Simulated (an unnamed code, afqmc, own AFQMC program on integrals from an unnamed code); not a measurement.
CH4F at 12 levels of theory: results, times and hardware

CH4F has 6 atoms, and is taken here as neutral and with spin multiplicity 2. A run at the AFQMC/CISD/cc-pVTZ level (116 basis functions) finished in afqmc, on one NVIDIA H100 GPU and 2 threads of an AMD EPYC 7R13 (Zen 3), building on an earlier run.

Neighbour distances: F–H 1.04 Å, C–H 1.09 to 1.20 Å. The geometry need not be a minimum. Single points, run with the unnamed code.

Method         Basis                       Energy (hartree)  Correlation energy (hartree)  Dipole (D)  Wall time  Hardware                                            Notes
PBE            cc-pVDZ (48 functions)      −140.09156        –                             –           1.4 s      1 thread, AMD EPYC 7R13 (Zen 3)                     unrestricted
r²SCAN         cc-pVDZ (48 functions)      −140.18450        –                             2.46        2.3 s      1 thread, AMD EPYC 7R13 (Zen 3)                     unrestricted; also forces
HF             cc-pVDZ (48 functions)      −139.53190        –                             –           0.49 s     1 thread, AMD EPYC 7R13 (Zen 3)                     unrestricted
B3LYP          cc-pVDZ (48 functions)      −140.25315        –                             –           2.0 s      1 thread, AMD EPYC 7R13 (Zen 3)                     unrestricted
r²SCAN0        cc-pVDZ (48 functions)      −140.16822        –                             –           5.5 s      1 thread, AMD EPYC 7R13 (Zen 3)                     unrestricted
ωB97M-V        cc-pVDZ (48 functions)      −140.17857        –                             2.39        5.5 s      1 thread, AMD EPYC 7R13 (Zen 3)                     unrestricted; also forces
B2PLYP         cc-pVDZ (48 functions)      −140.12074        –                             –           1.8 s      1 thread, AMD EPYC 7R13 (Zen 3)                     2 frozen orbitals; unrestricted
RPA@PBE        cc-pVDZ (48 functions)      −140.07589        −0.56189                      –           4.6 s      1 thread, AMD EPYC 7R13 (Zen 3)                     2 frozen orbitals; unrestricted
MRCISD+Q(3,3)  cc-pVDZ (48 functions)      −139.90471        –                             –           4.0 s      1 × NVIDIA H100 + 2 threads, AMD EPYC 7R13 (Zen 3)  frozen core; restricted open-shell
CCSD(T)        cc-pVDZ (48 functions)      −139.90829        −0.37639                      –           9.5 s      1 thread, AMD EPYC 7R13 (Zen 3)                     2 frozen orbitals; unrestricted; also forces
CCSD(T)        def2-QZVPP (234 functions)  −140.11009        −0.51481                      –           11 s       1 × NVIDIA H100 + 1 thread, AMD EPYC 7R13 (Zen 3)   2 frozen orbitals; unrestricted
CCSDT(Q)       cc-pVDZ (48 functions)      −139.90955        −0.37764                      –           14 s       1 × NVIDIA H100 + 2 threads, AMD EPYC 7R13 (Zen 3)  2 frozen orbitals; unrestricted

No ratio to PBE/cc-pVDZ is drawn for the higher levels, because of different hardware or settings or searches for a lower state. CCSDT(Q)/cc-pVDZ lies 1.26 millihartree below CCSD(T)/cc-pVDZ. A busy host probably lengthened several of these runs.

The geometry is the same as above. Single point, computed with afqmc (an in-house AFQMC program). Settings: cc-pVTZ (116 functions); unrestricted; 15 correlated electrons; integrals made beforehand; AFQMC/CISD (phaseless, with the CISD trial state; statistical error 0.26 millihartree) on one NVIDIA H100 GPU and 2 threads of an AMD EPYC 7R13 (Zen 3). Result: energy −140.06292 hartree.

The AFQMC/CISD/cc-pVTZ run was launched with:
    afqmc ham --method phaseless --trial cisd --walkers 600 --populations 10 --least-time 60 --time-step 0.005 --steps-per-block 50 --equilibration-blocks 28 --max-blocks 4000 --target-error 0.00023 --factor-cut 1e-05 --start spin_pure --seed 4749 --release-times 0.24,0.51,0.99,1.5 --release-step 0.03 --release-every 4 --taylor-order 6

Times are wall-clock times, each measured once on a host shared with other jobs, which makes it rough. Other jobs may have used the GPU too. The times of the unnamed code are those of a development build of December 2026. Unless noted, its times include a search for a lower state from other starts. The results hold for the settings shown, and need not be converged.
